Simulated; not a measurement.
# Sc3P at 2 levels of theory: results, times and hardware

The system is a crystal of composition Sc3P. A relaxation of cell and atoms at the r²SCAN level (16 atoms, 6×4×6 k mesh) needed 1.7 min, on 4 threads of an Intel Xeon Gold 6455B (Sapphire Rapids).

Starting cell: 16 atoms, space group Pnma, edges of 6.800, 8.463 and 5.765 Å, angles of 90°, 20.73 Å³ per atom. Relaxations of cell and atoms, computed with an electronic-structure code. Settings: a 6×4×6 k mesh; no spin polarisation.

| Method | Basis | Relaxed volume (Å³/atom) | Gap (eV) | Wall time | Hardware |
| --- | --- | --- | --- | --- | --- |
| PBE | PAW, 420 eV | 20.59 | none | 2.6 min | 4 threads, Arm Neoverse V2 |
| r²SCAN | PAW, 500 eV | 20.64 | none | 1.7 min | 4 threads, Intel Xeon Gold 6455B (Sapphire Rapids) |

No cost ratio is given, since the runs differ in hardware and settings.

The r²SCAN run was launched with `dft run input.yaml --threads 4 --pin off --max-ram 8192MiB --backend cpu --events-out ev --progress --plain --runs-dir out`.

Times are wall-clock times, each measured once on a host shared with other jobs, which makes it rough. The program was a development build of December 2026, and later builds may differ in speed. Results belong to these settings; their convergence is not shown here.
